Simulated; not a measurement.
# How long does PBE0 take for CH5AlBF2N?

CH5AlBF2N (SMILES NC(F)[B](F)[AlH2]) has 11 atoms, and is taken here as neutral and with spin multiplicity 1. A geometry optimisation at the PBE0/6-31G* level (104 basis functions) needed 61 s, on 2 threads of an Arm Neoverse V2. Every run below took under five minutes.

Neighbour distances at the start include: Al–B 2.09 Å, C–F 1.39 Å, B–F 1.46 Å, C–N 1.46 Å. Geometry optimisations, computed with an electronic-structure code.

| Method | Basis | Energy (hartree) | Dipole (D) | Wall time | Hardware |
| --- | --- | --- | --- | --- | --- |
| PBE0 | 6-31G* (104 functions) | −562.38352 | 3.17 | 61 s | 2 threads, Arm Neoverse V2 |
| r²SCANh-D4 | def2-SVP (113 functions) | −562.33731 | 3.16 | 2.0 min | 2 threads, Arm Neoverse V1 |

No cost ratio is given, since the runs differ in hardware and settings.

The PBE0/6-31G* run was launched with `dft run input.yaml --threads 2 --pin off --max-ram 3072MiB --backend cpu --events-out ev --progress --plain --runs-dir out`.

Each time is the wall time of a single run on a shared host, where other jobs can slow it. The program was a development build of December 2026, and later builds may differ in speed. Unless noted, its times include a search for a lower state from other starts. The results hold for the settings shown, and need not be converged.
